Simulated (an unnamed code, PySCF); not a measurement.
Timings for C3H5F3O2S: r²SCAN and more

C3H5F3O2S (SMILES O=S(CF)COC(F)F) has 14 atoms, and is taken here as neutral and with spin multiplicity 1.

Neighbour distances include: S–O 1.46 Å, C–S 1.87 to 1.89 Å, C–F 1.33 to 1.36 Å, C–O 1.37 to 1.40 Å. Single points, run with the unnamed code. Each run used 4 threads of an Arm Neoverse V1.

Method     Basis                     Energy (hartree)  Wall time  Notes
r²SCAN-D4  def2-SVP (155 functions)  −964.57034        2.6 s      no search from other starts
HF         STO-3G (54 functions)     −949.91420        0.26 s

No cost ratio is given, since the runs differ in settings.

Another geometry was used too. Neighbour distances include: S–O 1.45 Å, C–S 1.88 to 1.89 Å, C–F 1.35 to 1.36 Å, C–O 1.34 to 1.42 Å. NMR calculation, computed with PySCF 2.14.0 (with in-house routines). Settings: pcSseg-1 (185 functions); density fitting. PBE0 result: mean C shielding 88.4 ppm, mean H shielding 26.25 ppm, HOMO–LUMO gap 7.32 eV.

The r²SCAN-D4/def2-SVP run was launched with:
    dft run input.yaml --threads 4 --pin off --max-ram 7830MiB --events-out events.jsonl --progress --plain --runs-dir runs

Times are wall-clock times, each measured once on a host shared with other jobs, which makes it rough. The times of the unnamed code are those of a development build of December 2026. Unless noted, its times include a search for a lower state from other starts. Results belong to these settings; their convergence is not shown here.
